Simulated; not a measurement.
# What PBE and CCSD(T) cost for AlBH3O

AlBH3O has 6 atoms, and is taken here as neutral and with spin multiplicity 2. A run at the CCSD(T)/def2-TZVPP level (146 basis functions) finished in 58 s, on 2 threads of an Arm Neoverse V2. Every run below took under a minute.

Neighbour distances: Al–B 2.01 Å, B–O 1.60 Å, Al–H 1.60 Å, O–H 0.97 Å. Single points, run with an electronic-structure code. Settings: def2-TZVPP (146 functions); unrestricted. Each run used 2 threads of an Arm Neoverse V2.

| Method | Energy (hartree) | Correlation energy (hartree) | Wall time | Notes |
| --- | --- | --- | --- | --- |
| PBE-D4 | −343.92905 | – | 7.5 s |  |
| r²SCAN-D4 | −344.10462 | – | 21 s |  |
| B3LYP-D4 | −344.21510 | – | 8.5 s |  |
| PBE0-D4 | −343.95334 | – | 9.0 s |  |
| ωB97M-V | −344.11314 | – | 28 s |  |
| CCSD(T) | −343.54321 | −0.43440 | 58 s | 7 frozen orbitals |

No ratio to PBE-D4 is drawn for the higher levels, because of different settings or searches for a lower state. ⟨S²⟩ of the unrestricted determinant reaches 1.62, against 0.75 for a pure spin state. The T1 diagnostic reaches 0.056, so coupled cluster is less dependable here than usual.

The CCSD(T) run was launched with `dft run in.yaml --threads 2 --pin off --events-out ev --progress --plain --max-ram 4352MiB`.

Each time is the wall time of a single run on a host shared with other jobs, which makes it rough. The program was a development build of December 2026, and later builds may differ in speed. Unless noted, its times include a search for a lower state from other starts. Results belong to these settings; their convergence is not shown here.
